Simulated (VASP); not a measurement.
Timings for PmO: PBE, r²SCAN and more

The system is a crystal of composition PmO. A run at the r²SCAN+U level (2 atoms, 9×9×9 k mesh) finished in 14 min in VASP, with 1 MPI rank on an Intel Xeon Platinum 8259CL (Cascade Lake).

Cell: 2 atoms, space group R-3m, edges of 4.110 Å, angles of 34.3°, 9.82 Å³ per atom. Single points with forces and stress, computed with VASP 6.6.1.

Method    Basis                k mesh    Gap (eV)  Pressure (GPa)  Net moment (μB)  Wall time  Hardware                                                 Notes
LDA+U     PAW (O, Pm), 520 eV  9×9×9     none      89.7            –                3.8 min    1 MPI rank, Intel Xeon Platinum 8488C (Sapphire Rapids)  U = 7 eV on Pm; no spin polarisation
PBE       PAW (O, Pm), 600 eV  13×13×13  none      114.2           3.75             13 min     1 MPI rank, Intel Xeon Platinum 8488C (Sapphire Rapids)  spin-polarised; also populations
r²SCAN+U  PAW (O, Pm), 520 eV  9×9×9     none      151.9           4.36             14 min     1 MPI rank, Intel Xeon Platinum 8259CL (Cascade Lake)    U = 5 eV on Pm; spin-polarised; also populations and fields on a grid

No ratio to PBE is drawn for r²SCAN+U, since the runs differ in hardware and settings. A busy host probably lengthened the run of PBE.

The r²SCAN+U run was launched with:
    mpirun -np 1 vasp_std > vasp.out

Each time is the wall time of a single run on a shared host, where other jobs can slow it. Some runs may not have reached the lowest state. Results belong to these settings; their convergence is not shown here.
